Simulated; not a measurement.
# How long does CCSD(T) take for C4H9BOSi?

C4H9BOSi (SMILES C=CB(C=C)O[SiH3]) has 16 atoms, and is taken here as neutral and with spin multiplicity 1. A run at the CCSD(T)/def2-SVP level (147 basis functions) needed 29 s, on 4 threads of an Arm Neoverse V1. Every run below took under a minute.

Neighbour distances include: Si–O 1.66 Å, B–O 1.37 Å, C–C 1.34 Å, B–C 1.57 Å. Single points, run with an electronic-structure code. Each run used 4 threads of an Arm Neoverse V1.

| Method | Basis | Energy (hartree) | Correlation energy (hartree) | Wall time | Notes |
| --- | --- | --- | --- | --- | --- |
| MP2 | def2-TZVPP (354 functions) | −546.45782 | −1.09325 | 10 s | 11 frozen orbitals |
| CCSD(T) | def2-SVP (147 functions) | −545.96181 | −0.99409 | 29 s | 11 frozen orbitals |

No ratio is drawn from the two times, since the runs differ in settings.

Another geometry was used too. Neighbour distances include: Si–O 1.60 Å, B–O 1.33 Å, C–C 1.33 Å, B–C 1.57 Å. Single point, run with an electronic-structure code. Settings: def2-SVP (147 functions); no search from other starts. r²SCAN-D4 took 2.0 s on 4 threads of an Arm Neoverse V1. Result: energy −546.97693 hartree.

The CCSD(T)/def2-SVP run was launched with `dft run input.yaml --threads 4 --pin off --max-ram 7830MiB --events-out events.jsonl --progress --plain --runs-dir runs`.

Times are wall-clock times, each measured once on a host shared with other jobs, which makes it rough. The program was a development build of December 2026, and later builds may differ in speed. Unless noted, its times include a search for a lower state from other starts. The results hold for the settings shown, and need not be converged.
